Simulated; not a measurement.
# How long does CCSDT(Q) take for AlGePH?

AlGePH has 4 atoms, and is taken here as neutral and with spin multiplicity 2. A run at the CCSDT(Q)/cc-pVDZ level (68 basis functions) took 2.8 min, on 1 thread of an Arm Neoverse V1. Every run below took under five minutes.

Neighbour distances: Ge–P 2.55 Å, Al–Ge 2.51 Å, Al–P 2.30 Å, Al–H 1.58 Å. Single points, computed with an electronic-structure code. Each run used 1 thread of an Arm Neoverse V1.

| Method | Basis | Energy (hartree) | Correlation energy (hartree) | Wall time | Notes |
| --- | --- | --- | --- | --- | --- |
| PBE | cc-pVDZ (68 functions) | −2660.72824 | – | 10 s | unrestricted |
| B97M-V | cc-pVDZ (68 functions) | −2660.79319 | – | 42 s | unrestricted |
| r²SCAN | cc-pVDZ (68 functions) | −2661.26507 | – | 32 s | unrestricted |
| HF | cc-pVDZ (68 functions) | −2658.54832 | – | 15 s | unrestricted |
| B3LYP | cc-pVDZ (68 functions) | −2661.41078 | – | 7.5 s | unrestricted |
| PBE0 | cc-pVDZ (68 functions) | −2660.82426 | – | 8.5 s | unrestricted |
| ωB97M-V | cc-pVDZ (68 functions) | −2661.17114 | – | 39 s | unrestricted |
| B2PLYP | cc-pVDZ (68 functions) | −2660.66008 | – | 12 s | 24 frozen orbitals; unrestricted |
| MP2 | STO-3G (37 functions) | −2628.21599 | −0.08714 | 1.1 s | no frozen orbitals; unrestricted; no search from other starts; also forces |
| RPA@PBE | cc-pVDZ (68 functions) | −2658.95664 | −0.45413 | 16 s | 24 frozen orbitals; unrestricted |
| SC-NEVPT2(9,9) | cc-pVDZ (68 functions) | −2658.79211 | – | 28 s | frozen core; restricted open-shell |
| CCSD(T) | cc-pVDZ (68 functions) | −2658.83715 | −0.28884 | 80 s | 24 frozen orbitals; unrestricted |
| CCSDT(Q) | cc-pVDZ (68 functions) | −2658.84287 | −0.29455 | 2.8 min | 24 frozen orbitals; unrestricted |

No ratio to PBE/cc-pVDZ is drawn for the higher levels, because of different settings or searches for a lower state. ⟨S²⟩ of the unrestricted determinant reaches 1.74, against 0.75 for a pure spin state. CCSDT(Q)/cc-pVDZ lies 5.72 millihartree below CCSD(T)/cc-pVDZ. The T1 diagnostic reaches 0.097, so coupled cluster is less dependable here than usual.

The CCSDT(Q)/cc-pVDZ run was launched with `dft run in.yaml --threads 1 --pin off --events-out ev --progress --plain --max-ram 2393MiB`.

Each time is the wall time of a single run on a shared host, where other jobs can slow it. The times of the program are those of a development build of December 2026. Unless noted, its times include a search for a lower state from other starts. The results hold for the settings shown, and need not be converged.
